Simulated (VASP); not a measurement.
The cost of calculations on I

The system is a crystal of composition I. A relaxation of cell and atoms at the r²SCAN level (2 atoms, 14×14×8 k mesh) took 13 min in VASP, with 1 MPI rank on an Intel Xeon.

Starting cell: 2 atoms, space group P6_3/mmc, edges of 3.590, 3.590 and 5.862 Å, angles of 90°, 90° and 120°, 32.72 Å³ per atom. Relaxations of cell and atoms, computed with VASP 6.6.1. Settings: no spin polarisation.

Method  Basis            k mesh   Relaxed volume (Å³/atom)  Gap (eV)  Wall time  Hardware
PBE     PAW (I), 500 eV  15×15×8  38.69                     none      24 min     1 MPI rank, Intel Xeon
PBEsol  PAW (I), 500 eV  7×7×4    36.65                     none      8.0 min    1 MPI rank, Intel Xeon Platinum 8481C (Sapphire Rapids)
r²SCAN  PAW (I), 550 eV  14×14×8  35.78                     none      13 min     1 MPI rank, Intel Xeon

No ratio to PBE is drawn for r²SCAN, since the runs differ in settings. The time of r²SCAN includes a first relaxation with PBE, which took 2.1 min.

Each step of the r²SCAN run was launched with:
    mpirun -np 1 vasp_std > vasp.out

Times are wall-clock times, each measured once on a shared host, where other jobs can slow it. The results hold for the settings shown, and need not be converged.
